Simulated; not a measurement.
# How long does CCSD(T) take for C3H7Si?

C3H7Si has 11 atoms, and is taken here as neutral and with spin multiplicity 2. A run at the CCSD(T)/def2-TZVPP level (233 basis functions) took 78 s, on 8 threads of a virtual AMD Turin. Every run below took under five minutes.

Neighbour distances: Si–C 1.90 Å, C–C 1.31 to 1.46 Å, Si–H 1.49 Å, C–H 1.09 to 1.10 Å. Single points, run with an electronic-structure code. Settings: unrestricted. Each one ran with 8 threads of a virtual AMD Turin.

| Method | Basis | Energy (hartree) | Correlation energy (hartree) | Wall time | Notes |
| --- | --- | --- | --- | --- | --- |
| BLYP-D4 | def2-TZVPP (233 functions) | −407.92224 | – | 2.0 s |  |
| PBE-D4 | def2-TZVPP (233 functions) | −407.65835 | – | 2.1 s |  |
| B97M-V | def2-TZVPP (233 functions) | −407.90134 | – | 4.0 s |  |
| r²SCAN-D4 | def2-TZVPP (233 functions) | −407.87416 | – | 2.6 s |  |
| HF | STO-3G (31 functions) | −401.79892 | – | 0.40 s |  |
| B3LYP-D4 | def2-TZVPP (233 functions) | −408.01556 | – | 2.7 s |  |
| PBE0-D4 | def2-TZVPP (233 functions) | −407.70542 | – | 2.7 s |  |
| ωB97M-V | def2-TZVPP (233 functions) | −407.87700 | – | 4.4 s |  |
| B2PLYP | def2-TZVPP (233 functions) | −407.73472 | – | 3.5 s | 8 frozen orbitals |
| MP2 | def2-QZVPP (451 functions) | −407.22245 | −0.62347 | 13 s | 8 frozen orbitals |
| RPA@PBE | def2-TZVPP (233 functions) | −407.59437 | −1.06196 | 3.3 s | 8 frozen orbitals |
| CCSD(T) | def2-TZVPP (233 functions) | −407.25622 | −0.67154 | 78 s | 8 frozen orbitals |

No ratio to PBE-D4/def2-TZVPP is drawn for the higher levels, because of different settings or searches for a lower state. ⟨S²⟩ of the unrestricted determinant reaches 1.09, against 0.75 for a pure spin state.

The CCSD(T)/def2-TZVPP run was launched with `dft run in.yaml --threads 8 --pin off --events-out ev --progress --plain --max-ram 19148MiB`.

Times are wall-clock times, each measured once on a shared host, where other jobs can slow it. The times of the program are those of a development build of December 2026. Unless noted, its times include a search for a lower state from other starts. The results hold for the settings shown, and need not be converged.
